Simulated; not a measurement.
# How long does CCSD(T) take for WO2ClF?

WO2ClF (SMILES [O]=[W](=[O])([F])[Cl]) has 5 atoms, and is taken here as neutral and with spin multiplicity 3, which need not be its ground state. A run at the CCSD(T)/def2-SVP level (92 basis functions) needed 28 s, on 2 threads of an Intel Xeon 6975P-C (Granite Rapids). Every run below took under a minute.

Neighbour distances: W–Cl 2.30 Å, W–F 1.87 Å, W–O 1.68 to 1.90 Å. Single points, run with an electronic-structure code. Settings: unrestricted; core potential. Each run used 2 threads of an Intel Xeon 6975P-C (Granite Rapids).

| Method | Basis | Energy (hartree) | Correlation energy (hartree) | Wall time | Notes |
| --- | --- | --- | --- | --- | --- |
| MP2 | def2-TZVPP (191 functions) | −776.61318 | −1.32873 | 11 s | 8 frozen orbitals |
| CCSD(T) | def2-SVP (92 functions) | −775.78714 | −1.01561 | 28 s | 8 frozen orbitals |

No ratio is drawn from the two times, since the runs differ in settings.

Another geometry was used too. Neighbour distances: W–Cl 2.27 Å, W–F 1.86 Å, W–O 1.69 Å. Single point, run with an electronic-structure code. Settings: def2-TZVPD (209 functions); unrestricted; core potential. PBE0 took 19 s on 2 threads of an Intel Xeon 6975P-C (Granite Rapids). Result: energy −777.36242 hartree.

The CCSD(T)/def2-SVP run was launched with `dft run input.yaml --threads 2 --pin off --max-ram 5220MiB --events-out events.jsonl --progress --plain --runs-dir runs`.

Times are wall-clock times, each measured once on a host shared with other jobs, which makes it rough. The times of the program are those of a development build of December 2026. Unless noted, its times include a search for a lower state from other starts. The results hold for the settings shown, and need not be converged.
